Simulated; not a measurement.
How long does r²SCAN take for C3H4BLi?

C3H4BLi has 9 atoms, and is taken here as neutral and with spin multiplicity 1. A run at the r²SCAN-D4/def2-SVP level (85 basis functions) took 4.8 s, on 2 threads of an AMD EPYC (Zen 3). Every run below took under ten seconds.

Neighbour distances include: C–C 1.39 to 1.41 Å, B–C 1.46 to 1.51 Å, Li–C 1.98 to 2.13 Å, C–H 1.08 to 1.10 Å. Single points, computed with an electronic-structure code. Each one ran with 2 threads of an AMD EPYC (Zen 3).

Method     Basis                    Energy (hartree)  Wall time  Notes
r²SCAN-D4  def2-SVP (85 functions)  −148.82443        4.8 s      no search from other starts
HF         STO-3G (29 functions)    −146.15179        0.87 s

No cost ratio is given, since the runs differ in settings.

The r²SCAN-D4/def2-SVP run was launched with:
    dft run input.yaml --threads 2 --pin off --max-ram 4350MiB --events-out events.jsonl --progress --plain --runs-dir runs

Each time is the wall time of a single run on a shared host, where other jobs can slow it. The times of the program are those of a development build of December 2026. Unless noted, its times include a search for a lower state from other starts. Results belong to these settings; their convergence is not shown here.
